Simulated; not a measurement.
# Ge5H7 at 3 levels of theory: results, times and hardware

Ge5H7 has 12 atoms, and is taken here with a charge of +1 and with spin multiplicity 3, which need not be its ground state. A run at the PBE0-D4/def2-TZVP level (282 basis functions) finished in 32 s, on 4 threads of an Intel Xeon Platinum 8259CL (Cascade Lake). Every run below took under a minute.

Neighbour distances: Ge–Ge 2.41 to 2.89 Å, Ge–H 1.53 to 1.59 Å. Single points, run with an electronic-structure code. Settings: def2-TZVP (282 functions); unrestricted; no search from other starts. Each run used 4 threads of an Intel Xeon Platinum 8259CL (Cascade Lake).

| Method | Energy (hartree) | Wall time | Notes |
| --- | --- | --- | --- |
| PBE-D4 | −10387.35330 | 15 s | started from an earlier run |
| r²SCAN-D4 | −10388.87749 | 22 s | started from an earlier run |
| PBE0-D4 | −10387.61994 | 32 s |  |

No ratio to PBE-D4 is drawn for r²SCAN-D4 or PBE0-D4, because of different settings or a start from an earlier run.

The PBE0-D4 run was launched with `dft run in.yaml --threads 4 --pin off --events-out ev --progress --plain --max-ram 8704MiB`.

Times are wall-clock times, each measured once on a host shared with other jobs, which makes it rough. The program was a development build of December 2026, and later builds may differ in speed. Results belong to these settings; their convergence is not shown here.
